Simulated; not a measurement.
# The cost of calculations on Si2N2H7Cl

Si2N2H7Cl has 12 atoms, and is taken here as neutral and with spin multiplicity 1. A geometry optimisation at the B3LYP-D4/def2-mTZVP level (125 basis functions) took 87 s, on 2 threads of an Arm Neoverse V2. Every run below took under five minutes.

Neighbour distances at the start include: Si–Cl 2.02 Å, Si–Si 2.76 Å, Si–N 1.65 to 1.72 Å, Si–H 1.43 to 1.52 Å. Geometry optimisations, run with an electronic-structure code.
- PBE-D4 (def2-SVP, 117 functions): 30 s on 4 threads of an Arm Neoverse V1; energy −1151.98726 hartree, dipole 1.88 D
- B3LYP-D4 (def2-mTZVP, 125 functions): 87 s on 2 threads of an Arm Neoverse V2; energy −1153.15702 hartree, dipole 2.22 D

No ratio is drawn from the two times, since the runs differ in hardware and settings.

The B3LYP-D4/def2-mTZVP run was launched with `dft run input.yaml --threads 2 --pin off --max-ram 3072MiB --backend cpu --events-out ev --progress --plain --runs-dir out`.

Each time is the wall time of a single run on a shared host, where other jobs can slow it. The times of the program are those of a development build of December 2026. Unless noted, its times include a search for a lower state from other starts. The results hold for the settings shown, and need not be converged.
